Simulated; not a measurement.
# LaB12: results and run times by method

LaB12 has 13 atoms, and is taken here with a charge of +1 and with spin multiplicity 3, which need not be its ground state. A run at the PBE0-D4/def2-TZVP level (412 basis functions) took 71 s, on 4 threads of an Arm Neoverse V2.

Neighbour distances: La–B 2.48 to 3.41 Å, B–B 1.56 to 1.91 Å. Single points, computed with an electronic-structure code. Settings: def2-TZVP (412 functions); unrestricted; no search from other starts; core potential. Each run used 4 threads of an Arm Neoverse V2.
- PBE-D4 (started from an earlier run): 22 s; energy −328.98947 hartree
- r²SCAN-D4 (started from an earlier run): 2.0 min; energy −329.23995 hartree
- PBE0-D4: 71 s; energy −329.00047 hartree

No ratio to PBE-D4 is drawn for r²SCAN-D4 or PBE0-D4, because of different settings or a start from an earlier run.

The PBE0-D4 run was launched with `dft run in.yaml --threads 4 --pin off --events-out ev --progress --plain --max-ram 6963MiB`.

Times are wall-clock times, each measured once on a shared host, where other jobs can slow it. The program was a development build of December 2026, and later builds may differ in speed. Results belong to these settings; their convergence is not shown here.
